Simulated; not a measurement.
# CH3BrFIn: results and run times by method

CH3BrFIn has 7 atoms, and is taken here as neutral and with spin multiplicity 1. A run at the r²SCAN-D4/def2-SVP level (101 basis functions) took 1.4 s, on 2 threads of an Intel Xeon at 2.7 GHz. Every run below took under ten seconds.

Neighbour distances: In–Br 3.25 Å, In–F 2.09 Å, C–Br 1.94 Å, C–H 1.08 Å. Single points, run with an electronic-structure code. Each one ran with 2 threads of an Intel Xeon at 2.7 GHz.

| Method | Basis | Energy (hartree) | Wall time | Notes |
| --- | --- | --- | --- | --- |
| r²SCAN-D4 | def2-SVP (101 functions) | −2903.67676 | 1.4 s | no search from other starts; core potential |
| HF | STO-3G (58 functions) | −8364.68802 | 0.65 s |  |

No ratio is drawn from the two times, since the runs differ in settings.

The r²SCAN-D4/def2-SVP run was launched with `dft run input.yaml --threads 2 --pin off --max-ram 4350MiB --events-out events.jsonl --progress --plain --runs-dir runs`.

Each time is the wall time of a single run on a shared host, where other jobs can slow it. The times of the program are those of a development build of December 2026. Unless noted, its times include a search for a lower state from other starts. Results belong to these settings; their convergence is not shown here.
